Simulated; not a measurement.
# FeZn15Sn16P32: results and run times by method

The system is a supercell of composition FeZn15Sn16P32. A run at the HSE06 level (64 atoms, 1×1×1 shifted k mesh) took 29 s, on one NVIDIA GB200 GPU and 8 threads of an Arm Neoverse V2.

Cell: 64 atoms, edges of 11.244, 11.244 and 11.281 Å, angles of 90°, 22.28 Å³ per atom. Single points with forces, populations and analysis of states, computed with an electronic-structure code. Settings: a 1×1×1 shifted k mesh; no spin polarisation; symmetry off. Each run used one NVIDIA GB200 GPU and 8 threads of an Arm Neoverse V2.

| Method | Basis | Gap (eV) | Largest force (eV/Å) | Wall time |
| --- | --- | --- | --- | --- |
| r²SCAN | PAW, 500 eV | 0.66 | 0.441 | 5.4 s |
| HSE06 | PAW, 420 eV | 1.50 | 0.984 | 29 s |

No ratio is drawn from the two times, since the runs differ in settings.

The HSE06 run was launched with `dft run in.yaml --threads 8 --pin off --max-ram 118750MiB --runs-dir r --events-out ev --progress --plain --backend cuda --devices 0, --max-vram 170GiB`.

Each time is the wall time of a single run on a host shared with other jobs, which makes it rough. Other jobs may have used the GPU too. The program was a development build of December 2026, and later builds may differ in speed. Gaps lie between the cell's highest filled and lowest empty level on the k mesh. The results hold for the settings shown, and need not be converged.
